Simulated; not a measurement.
# How long does HSE06 take for CsBS2?

The system is a crystal of composition CsBS2. A run at the HSE06 level (8 atoms, 4×4×4 k mesh) took 6.1 min, on 4 threads of an Arm Neoverse V1. Every run below took under ten minutes.

Cell: 8 atoms, space group Immm, edges of 9.734 Å, angles of 153°, 143° and 46.4°, 31.38 Å³ per atom. Single points with forces, stress and bands on a path, run with an electronic-structure code. Settings: no spin polarisation. Each one ran with 4 threads of an Arm Neoverse V1.

| Method | Basis | k mesh | Gap (eV) | Pressure (GPa) | Largest force (eV/Å) | Wall time | Notes |
| --- | --- | --- | --- | --- | --- | --- | --- |
| PBE | PAW, 420 eV | 8×8×8 | 2.66 | 0.7 | 0.176 | 25 s | also fields on a grid |
| r²SCAN | PAW, 500 eV | 8×8×8 | 3.01 | 0.0 | 0.005 | 37 s |  |
| HSE06 | PAW, 420 eV | 4×4×4 | 3.70 | 0.1 | 0.215 | 6.1 min | also fields on a grid |
| PBE0 | PAW, 420 eV | 4×4×4 | 4.43 | 0.0 | 0.220 | 5.8 min |  |

No ratio to PBE is drawn for r²SCAN, HSE06 or PBE0, since the runs differ in settings.

Starting cell: 8 atoms, space group Immm, edges of 9.612 Å, angles of 153°, 143.1° and 46.3°, 30.16 Å³ per atom. Relaxation of cell and atoms, run with an electronic-structure code. Settings: plane waves to 500 eV with PAW; a 6×6×6 k mesh; no spin polarisation. r²SCAN+rVV10 took 2.5 min on 4 threads of an Arm Neoverse V1. Result: relaxed volume 29.59 Å³/atom, gap 2.88 eV.

The HSE06 run was launched with `dft run input.yaml --threads 4 --pin off --max-ram 5529MiB --backend cpu --events-out ev --progress --plain --runs-dir out`.

Each time is the wall time of a single run on a host shared with other jobs, which makes it rough. The program was a development build of December 2026, and later builds may differ in speed. Gaps are read on the k mesh, which can miss the band edges. The results hold for the settings shown, and need not be converged.
